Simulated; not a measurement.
# The cost of calculations on WH4OCl2

WH4OCl2 has 8 atoms, and is taken here as neutral and with spin multiplicity 1. A geometry optimisation at the B3LYP-D4/def2-SVP level (102 basis functions) took 44 s, on 2 threads of an Intel Xeon Platinum 8175M (Skylake). Every run below took under a minute.

Neighbour distances at the start: W–Cl 2.36 to 2.37 Å, W–O 1.83 Å, W–H 1.68 to 1.71 Å, O–H 0.97 Å. Geometry optimisation, run with an electronic-structure code. Settings: def2-SVP (102 functions); core potential. B3LYP-D4 took 44 s on 2 threads of an Intel Xeon Platinum 8175M (Skylake). Result: energy −1064.91474 hartree, dipole 3.82 D.

Neighbour distances at the start: W–Cl 2.27 to 2.39 Å, W–O 1.91 Å, W–H 1.70 to 1.72 Å, O–H 0.98 Å. Geometry optimisation, run with an electronic-structure code. Settings: def2-SVP (102 functions); core potential. BLYP-D4 took 26 s on 2 threads of an Arm Neoverse V2. Result: energy −1064.81991 hartree, dipole 1.68 D.

The B3LYP-D4 run was launched with `dft run input.yaml --threads 2 --pin off --max-ram 3072MiB --backend cpu --events-out ev --progress --plain --runs-dir out`.

Times are wall-clock times, each measured once on a shared host, where other jobs can slow it. The program was a development build of December 2026, and later builds may differ in speed. Unless noted, its times include a search for a lower state from other starts. Results belong to these settings; their convergence is not shown here.
